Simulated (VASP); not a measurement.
# Mo7PS16: results and run times by method

The system is a supercell of composition Mo7PS16 with a charge of +1 per cell. A run at the r²SCAN level (24 atoms, 4×4×2 k mesh) finished in 26 min in VASP, with 1 MPI rank on an Intel Xeon Platinum 8488C (Sapphire Rapids).

Cell: 24 atoms, edges of 6.338, 6.338 and 12.324 Å, angles of 90°, 90° and 120°, 17.86 Å³ per atom. Single points with forces and stress, computed with VASP 6.6.1. Settings: plane waves to 520 eV with PAW (Mo_sv, P, S); a 4×4×2 k mesh; no spin polarisation.

| Method | Gap (eV) | Largest force (eV/Å) | Wall time | Hardware | Notes |
| --- | --- | --- | --- | --- | --- |
| PBE | none | 0.025 | 26 min | 1 MPI rank, Intel Xeon Platinum 8481C (Sapphire Rapids) |  |
| r²SCAN | none | 0.215 | 26 min | 1 MPI rank, Intel Xeon Platinum 8488C (Sapphire Rapids) | also field gradients |

No ratio is drawn from the two times, since the runs differ in hardware and settings. The time of r²SCAN includes a first step with PBE, which took 7.0 min.

Each step of the r²SCAN run was launched with `mpirun -np 1 vasp_std > vasp.out`.

Each time is the wall time of a single run on a shared host, where other jobs can slow it. Results belong to these settings; their convergence is not shown here.
